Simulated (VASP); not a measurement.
# What PBE and r²SCAN cost for TbCuSe2

The system is a crystal of composition TbCuSe2. A run at the r²SCAN+U level (4 atoms, 5×5×3 k mesh) took 14 min in VASP, with 1 MPI rank on an Intel Xeon Platinum 8375C (Ice Lake).

Cell: 4 atoms, space group P3m1, edges of 4.091, 4.091 and 6.395 Å, angles of 90°, 90° and 120°, 23.17 Å³ per atom. Single points with forces, stress and populations, run with VASP 6.6.1. Settings: spin-polarised. Each one ran with 1 MPI rank on an Intel Xeon Platinum 8375C (Ice Lake).

| Method | Basis | k mesh | Gap (eV) | Pressure (GPa) | Largest force (eV/Å) | Net moment (μB) | Wall time | Notes |
| --- | --- | --- | --- | --- | --- | --- | --- | --- |
| PBE+U | PAW (Cu, Se, Tb), 600 eV | 6×6×4 | none | 2.1 | 0.226 | 5.95 | 7.8 min | U = 6 eV on Tb; also fields on a grid |
| r²SCAN+U | PAW (Cu, Se, Tb), 800 eV | 5×5×3 | 1.31 | 0.4 | 0.049 | 6.00 | 14 min | U = 2.5 eV on Tb |

No cost ratio is given, since the runs differ in settings. The time of r²SCAN+U includes a first step with PBE, which took 6.7 min.

Each step of the r²SCAN+U run was launched with `mpirun -np 1 vasp_std > vasp.out`.

Each time is the wall time of a single run on a shared host, where other jobs can slow it. Gaps are read on the k mesh, which can miss the band edges. Some runs may not have reached the lowest state. The results hold for the settings shown, and need not be converged.
